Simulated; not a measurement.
# The cost of calculations on AgAsH3

AgAsH3 has 5 atoms, and is taken here with a charge of +1 and with spin multiplicity 1. A geometry optimisation at the PBE0-D4/def2-TZVP level (106 basis functions) finished in 10 s, on 2 threads of an Intel Xeon 6975P-C (Granite Rapids). Every run below took under a minute.

Neighbour distances at the start: Ag–As 2.72 Å, Ag–H 2.12 Å, As–H 1.55 to 1.58 Å. Geometry optimisation, computed with an electronic-structure code. Settings: def2-TZVP (106 functions); core potential. PBE0-D4 took 10 s on 2 threads of an Intel Xeon 6975P-C (Granite Rapids). Result: energy −2384.11761 hartree.

Neighbour distances at the start: Ag–As 3.11 Å, Ag–H 1.73 Å, As–H 1.51 to 1.78 Å. Geometry optimisation, run with an electronic-structure code. Settings: def2-SVP (78 functions); core potential. PBE-D4 took 5.5 s on 2 threads of an Intel Xeon 6975P-C (Granite Rapids). Result: energy −2383.74879 hartree.

The PBE0-D4/def2-TZVP run was launched with `dft run in.yaml --threads 2 --pin off --events-out ev --progress --plain --max-ram 5222MiB`.

Each time is the wall time of a single run on a shared host, where other jobs can slow it. The times of the program are those of a development build of December 2026. Unless noted, its times include a search for a lower state from other starts. Results belong to these settings; their convergence is not shown here.
